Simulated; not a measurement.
# The cost of calculations on BeZn32Se32

The system is a supercell of composition BeZn32Se32 with a charge of +2 per cell. A run at the HSE06 level (65 atoms, 1×1×1 shifted k mesh) needed 65 s, on one NVIDIA GB300 GPU and 8 threads of an Arm Neoverse V2. Every run below took under five minutes.

Cell: 65 atoms, edges of 11.267 Å, angles of 90°, 22.00 Å³ per atom. Single point with forces, populations and analysis of states, computed with an electronic-structure code. Settings: plane waves to 420 eV with PAW; a 1×1×1 shifted k mesh; no spin polarisation; symmetry off. HSE06 took 65 s on one NVIDIA GB300 GPU and 8 threads of an Arm Neoverse V2. Result: gap 3.50 eV, largest force 0.137 eV/Å.

Starting cell: 65 atoms, edges of 11.267 Å, angles of 90°, 22.00 Å³ per atom. Its atoms' positions may differ from those above. Relaxation of the atoms, computed with an electronic-structure code. Further output: populations. Settings: plane waves to 420 eV with PAW; a 1×1×1 shifted k mesh; no spin polarisation; symmetry off. PBEsol took 8.8 s on one NVIDIA GB300 GPU and 8 threads of an Arm Neoverse V2. Result: gap 2.35 eV.

The HSE06 run was launched with `dft run in.yaml --threads 8 --pin off --max-ram 118750MiB --runs-dir r --events-out ev --progress --plain --backend cuda --devices 0,`.

Times are wall-clock times, each measured once on a host shared with other jobs, which makes it rough. Other jobs may have used the GPU too. The program was a development build of December 2026, and later builds may differ in speed. Gaps lie between the cell's highest filled and lowest empty level on the k mesh. Results belong to these settings; their convergence is not shown here.
